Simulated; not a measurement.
# Al2SiH6 at 2 levels of theory: results, times and hardware

Al2SiH6 (SMILES [AlH2][SiH2][AlH2]) has 9 atoms, and is taken here as neutral and with spin multiplicity 3, which need not be its ground state. A run at the PBE0/def2-TZVPD level (183 basis functions) took 31 s, on 1 thread of an Intel Xeon at 2.5 GHz (Skylake/Cascade Lake). Every run below took under a minute.

Neighbour distances: Al–Si 2.46 Å, Si–H 1.51 Å, Al–H 1.60 Å. Single point, computed with an electronic-structure code. Settings: def2-TZVPD (183 functions); unrestricted. PBE0 took 31 s on 1 thread of an Intel Xeon at 2.5 GHz (Skylake/Cascade Lake). Result: energy −777.47367 hartree.

Another geometry was used too. Neighbour distances: Al–Si 2.44 Å, Si–H 1.52 Å, Al–H 1.57 Å. Single point, computed with an electronic-structure code. Settings: def2-SVP (84 functions); unrestricted; no search from other starts. r²SCAN-D4 took 9.6 s on 1 thread of an Intel Xeon at 2.5 GHz (Skylake/Cascade Lake). Result: energy −777.43925 hartree.

The PBE0/def2-TZVPD run was launched with `dft run input.yaml --threads 1 --pin off --max-ram 2610MiB --events-out events.jsonl --progress --plain --runs-dir runs`.

Times are wall-clock times, each measured once on a host shared with other jobs, which makes it rough. The program was a development build of December 2026, and later builds may differ in speed. Unless noted, its times include a search for a lower state from other starts. Results belong to these settings; their convergence is not shown here.
